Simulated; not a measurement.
# How long does HSE06 take for Zn31Se33?

The system is a supercell of composition Zn31Se33 with a charge of +1 per cell. A run at the HSE06 level (64 atoms, 1×1×1 shifted k mesh) took 81 s, on one NVIDIA GB200 GPU and 8 threads of an Arm Neoverse V2. Every run below took under five minutes.

Cell: 64 atoms, edges of 11.267 Å, angles of 90°, 22.35 Å³ per atom. Single point with forces, populations and analysis of states, computed with an electronic-structure code. Settings: plane waves to 420 eV with PAW; a 1×1×1 shifted k mesh; spin-polarised; symmetry off. HSE06 took 81 s on one NVIDIA GB200 GPU and 8 threads of an Arm Neoverse V2. Result: largest force 0.212 eV/Å.

At one k point in this cell, the results of HSE06 may be off.

Starting cell: 64 atoms, edges of 11.267 Å, angles of 90°, 22.35 Å³ per atom. Its atoms' positions may differ from those above. Relaxation of the atoms, computed with an electronic-structure code. Further output: populations. Settings: plane waves to 420 eV with PAW; a 1×1×1 shifted k mesh; spin-polarised; symmetry off. PBEsol took 9.9 s on one NVIDIA GB200 GPU and 8 threads of an Arm Neoverse V2. Result: gap 0.43 eV, net moment 1.00 μB.

The HSE06 run was launched with `dft run in.yaml --threads 8 --pin off --max-ram 118750MiB --runs-dir r --events-out ev --progress --plain --backend cuda --devices 0, --max-vram 170GiB`.

Times are wall-clock times, each measured once on a shared host, where other jobs can slow it. Other jobs may have used the GPU too. The program was a development build of December 2026, and later builds may differ in speed. With spin, its times can include a search for a lower state. Gaps lie between the cell's highest filled and lowest empty level on the k mesh. Results belong to these settings; their convergence is not shown here.
